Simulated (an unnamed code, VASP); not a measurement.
# HfAs4Te2 at 2 levels of theory: results, times and hardware

The system is a crystal of composition HfAs4Te2. A relaxation of cell and atoms at the r²SCAN+rVV10 level (7 atoms, 6×6×6 k mesh) finished in 2.6 min in the unnamed code, on 4 threads of an Arm Neoverse V1.

Starting cell: 7 atoms, space group I-42m, edges of 6.688 Å, angles of 128°, 128° and 76.6°, 25.77 Å³ per atom. Relaxation of cell and atoms, run with the unnamed code. Settings: plane waves to 500 eV with PAW; a 6×6×6 k mesh; no spin polarisation. r²SCAN+rVV10 took 2.6 min on 4 threads of an Arm Neoverse V1. Result: relaxed volume 26.45 Å³/atom, no gap.

The cell is the same as at the start above. Single point with forces and stress, run with VASP 6.6.1. Settings: plane waves to 500 eV with PAW (As, Hf_pv, Te); a 6×6×6 k mesh; no spin polarisation; PBEsol, with 1 MPI rank on an Intel Xeon. Result: no gap, pressure 0.1 GPa, largest force 0.013 eV/Å.

The r²SCAN+rVV10 run was launched with `dft run input.yaml --threads 4 --pin off --max-ram 4608MiB --backend cpu --events-out ev --progress --plain --runs-dir out`.

Times are wall-clock times, each measured once on a shared host, where other jobs can slow it. The unnamed code was a development build of December 2026, and later builds may differ in speed. Results belong to these settings; their convergence is not shown here.
